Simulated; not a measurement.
# What PBE and CCSD(T) cost for CH3KS

CH3KS has 6 atoms, and is taken here with a charge of +1 and with spin multiplicity 2. A run at the CCSD(T)/def2-TZVP level (119 basis functions) finished in 54 s, on 1 thread of an AMD EPYC 9R45 (Zen 5). Every run below took under a minute.

Neighbour distances: K–S 2.81 Å, C–S 1.82 Å, C–H 1.09 Å. Single points, run with an electronic-structure code. Settings: def2-TZVP (119 functions); unrestricted. Hardware for each run: 1 thread of an AMD EPYC 9R45 (Zen 5).

| Method | Energy (hartree) | Correlation energy (hartree) | Wall time | Notes |
| --- | --- | --- | --- | --- |
| BLYP | −1037.81587 | – | 11 s |  |
| PBE | −1037.39420 | – | 10 s |  |
| r²SCAN | −1037.75569 | – | 25 s |  |
| HF | −1036.15826 | – | 4.8 s |  |
| B3LYP | −1037.87808 | – | 16 s |  |
| PBE0 | −1037.48470 | – | 14 s |  |
| MP2 | −1036.62756 | −0.46930 | 5.4 s | 11 frozen orbitals |
| CCSD(T) | −1036.69059 | −0.53233 | 54 s | 11 frozen orbitals |

No ratio to PBE is drawn for the higher levels, because of different settings or searches for a lower state. MP2 gives 88 % of the correlation energy of CCSD(T).

The CCSD(T) run was launched with `dft run run.yaml --threads 1 --pin off --max-ram 2610MiB --events-out events.jsonl --progress --plain --runs-dir runs`.

Times are wall-clock times, each measured once on a host shared with other jobs, which makes it rough. The program was a development build of December 2026, and later builds may differ in speed. Unless noted, its times include a search for a lower state from other starts. The results hold for the settings shown, and need not be converged.
